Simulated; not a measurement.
# What PBE and CCSD(T) cost for Ti3S3

Ti3S3 has 6 atoms, and is taken here as neutral and with spin multiplicity 5, which need not be its ground state. A run at the CCSD(T)/def2-SVP level (147 basis functions) needed 4.5 min, on 4 threads of an Arm Neoverse V1, building on an earlier run.

Neighbour distances: Ti–Ti 2.48 to 2.56 Å, Ti–S 2.27 to 2.43 Å. Single points, computed with an electronic-structure code. Settings: unrestricted; no search from other starts; started from an earlier run. Each one ran with 4 threads of an Arm Neoverse V1.

| Method | Basis | Energy (hartree) | Correlation energy (hartree) | Wall time | Notes |
| --- | --- | --- | --- | --- | --- |
| PBE-D4 | def2-TZVP (246 functions) | −3742.10111 | – | 15 s |  |
| r²SCAN-D4 | def2-TZVP (246 functions) | −3743.07741 | – | 41 s |  |
| HF | def2-TZVP (246 functions) | −3738.08698 | – | 55 s |  |
| LC-ωPBE | def2-TZVP (246 functions) | −3742.25722 | – | 73 s |  |
| PBE0-D4 | def2-TZVP (246 functions) | −3742.19306 | – | 56 s |  |
| MP2 | def2-TZVP (246 functions) | −3739.51492 | −1.42794 | 53 s | 30 frozen orbitals |
| CCSD(T) | def2-SVP (147 functions) | −3738.58063 | −1.23365 | 4.5 min | 30 frozen orbitals |

No ratio to PBE-D4/def2-TZVP is drawn for the higher levels, because of different settings or a start from an earlier run. ⟨S²⟩ of the unrestricted determinant reaches 6.92, against 6.00 for a pure spin state. The T1 diagnostic reaches 0.062, so coupled cluster is less dependable here than usual.

The CCSD(T)/def2-SVP run was launched with `dft run in.yaml --threads 4 --pin off --events-out ev --progress --plain --max-ram 4787MiB`.

Times are wall-clock times, each measured once on a shared host, where other jobs can slow it. The times of the program are those of a development build of December 2026. The results hold for the settings shown, and need not be converged.
